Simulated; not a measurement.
# TiNH3 at 10 levels of theory: results, times and hardware

TiNH3 has 5 atoms, and is taken here with a charge of +1 and with spin multiplicity 2. A run at the CCSD(T)/def2-SVP level (60 basis functions) took 2.0 min, on 1 thread of an Arm Neoverse V1.

Neighbour distances: Ti–N 2.18 Å, N–H 1.02 Å. Single points, run with an electronic-structure code.

| Method | Basis | Energy (hartree) | Correlation energy (hartree) | Wall time | Hardware | Notes |
| --- | --- | --- | --- | --- | --- | --- |
| PBE | def2-SVP (60 functions) | −905.26404 | – | 73 s | 1 thread, Arm Neoverse V1 | unrestricted |
| r²SCAN | def2-SVP (60 functions) | −905.50317 | – | 3.7 min | 1 thread, Arm Neoverse V1 | unrestricted |
| HF | def2-SVP (60 functions) | −904.27955 | – | 14 s | 1 thread, Arm Neoverse V1 | unrestricted |
| B3LYP | def2-SVP (60 functions) | −905.59270 | – | 44 s | 1 thread, Arm Neoverse V1 | unrestricted |
| PBE0 | def2-SVP (60 functions) | −905.30739 | – | 41 s | 1 thread, Arm Neoverse V1 | unrestricted |
| ωB97M-V | def2-SVP (60 functions) | −905.49012 | – | 2.9 min | 1 thread, Arm Neoverse V1 | unrestricted |
| B2PLYP | def2-SVP (60 functions) | −905.26694 | – | 71 s | 1 thread, Arm Neoverse V1 | 10 frozen orbitals; unrestricted |
| RPA@PBE | def2-SVP (60 functions) | −904.62806 | −0.40530 | 80 s | 1 thread, Arm Neoverse V1 | 10 frozen orbitals; unrestricted |
| RPA@PBE | def2-TZVPP (137 functions) | −904.89824 | −0.50741 | 23 s | 1 × NVIDIA H100 + 2 threads, AMD EPYC 7R13 (Zen 3) | 10 frozen orbitals; unrestricted |
| SC-NEVPT2(9,9) | def2-SVP (60 functions) | −904.46239 | – | 78 s | 1 thread, Arm Neoverse V1 | frozen core; restricted open-shell |
| CCSD(T) | def2-SVP (60 functions) | −904.49153 | −0.27178 | 2.0 min | 1 thread, Arm Neoverse V1 | 10 frozen orbitals; restricted open-shell |

No ratio to PBE/def2-SVP is drawn for the higher levels, because of different hardware or settings or searches for a lower state. ⟨S²⟩ of the unrestricted determinant reaches 1.75, against 0.75 for a pure spin state. The T1 diagnostic reaches 0.098, so coupled cluster is less dependable here than usual.

The CCSD(T)/def2-SVP run was launched with `dft run in.yaml --threads 1 --pin off --events-out ev --progress --plain --max-ram 2393MiB`.

Each time is the wall time of a single run on a shared host, where other jobs can slow it. Other jobs may have used the GPU too. The times of the program are those of a development build of December 2026. Unless noted, its times include a search for a lower state from other starts. Results belong to these settings; their convergence is not shown here.
